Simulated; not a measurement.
TiS2: results and run times by method

TiS2 has 3 atoms, and is taken here as neutral and with spin multiplicity 3, which need not be its ground state. A run at the CCSD(T)/def2-TZVPP level (148 basis functions) finished in 25 s, on 4 threads of an Arm Neoverse V1, building on an earlier run. Every run below took under a minute.

Neighbour distances: Ti–S 2.13 Å. Single points, run with an electronic-structure code. Settings: unrestricted; no search from other starts. Each run used 4 threads of an Arm Neoverse V1.

Method      Basis                       Energy (hartree)  Correlation energy (hartree)  Wall time  Notes
PBE-D4      def2-TZVP (119 functions)   −1645.34264       –                             1.9 s      started from an earlier run
B97M-V      def2-TZVP (119 functions)   −1645.46431       –                             8.5 s      started from an earlier run
r²SCAN-D4   def2-TZVP (119 functions)   −1645.80772       –                             6.0 s      started from an earlier run
HF          6-31G (53 functions)        −1643.33542       –                             0.55 s
B3LYP-D4    6-31G (53 functions)        −1645.78112       –                             1.5 s
r²SCANh-D4  def2-TZVP (119 functions)   −1645.78606       –                             12 s       started from an earlier run
ωB97X-V     def2-TZVP (119 functions)   −1645.61060       –                             21 s       started from an earlier run
PBE-QIDH    def2-TZVP (119 functions)   −1645.08272       –                             4.6 s      15 frozen orbitals; started from an earlier run
MP2         def2-TZVP (119 functions)   −1644.15923       −0.65794                      1.6 s      15 frozen orbitals; started from an earlier run
RPA@PBE     def2-TZVP (119 functions)   −1644.51375       −1.11262                      2.5 s      15 frozen orbitals; started from an earlier run
CCSD(T)     def2-TZVPP (148 functions)  −1644.30079       −0.79600                      25 s       15 frozen orbitals; started from an earlier run

No ratio to PBE-D4/def2-TZVP is drawn for the higher levels, because of different settings or a start from an earlier run. The T1 diagnostic reaches 0.053, so coupled cluster is less dependable here than usual.

The CCSD(T)/def2-TZVPP run was launched with:
    dft run in.yaml --threads 4 --pin off --events-out ev --progress --plain --max-ram 3916MiB

Each time is the wall time of a single run on a shared host, where other jobs can slow it. The program was a development build of December 2026, and later builds may differ in speed. Results belong to these settings; their convergence is not shown here.
